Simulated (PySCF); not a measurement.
# CH8BNS: results and run times by method

CH8BNS (SMILES CS[BH2-][NH3+]) has 12 atoms, and is taken here as neutral and with spin multiplicity 1. A TDDFT calculation at the PBE0/def2-SVPD level (151 basis functions) needed 12 s in PySCF, on 1 thread of an Arm Neoverse V1. Every run below took under a minute.

Neighbour distances include: C–S 1.82 Å, B–S 1.90 Å, B–N 1.66 Å, N–H 1.02 Å. TDDFT calculations with polarisability, computed with PySCF 2.14.0 (with in-house routines). Settings: density fitting. Hardware for each run: 1 thread of an Arm Neoverse V1.
- B97-D (def2-SVP, 100 functions; 6 singlets): 8.8 s; lowest singlet excitation 4.32 eV, HOMO–LUMO gap 4.14 eV
- PBE0 (def2-SVPD, 151 functions; 6 singlets and 2 triplets): 12 s; lowest singlet excitation 4.62 eV, HOMO–LUMO gap 5.55 eV

No cost ratio is given, since the runs differ in settings.

Each time is the wall time of a single run on a shared host, where other jobs can slow it. The results hold for the settings shown, and need not be converged.
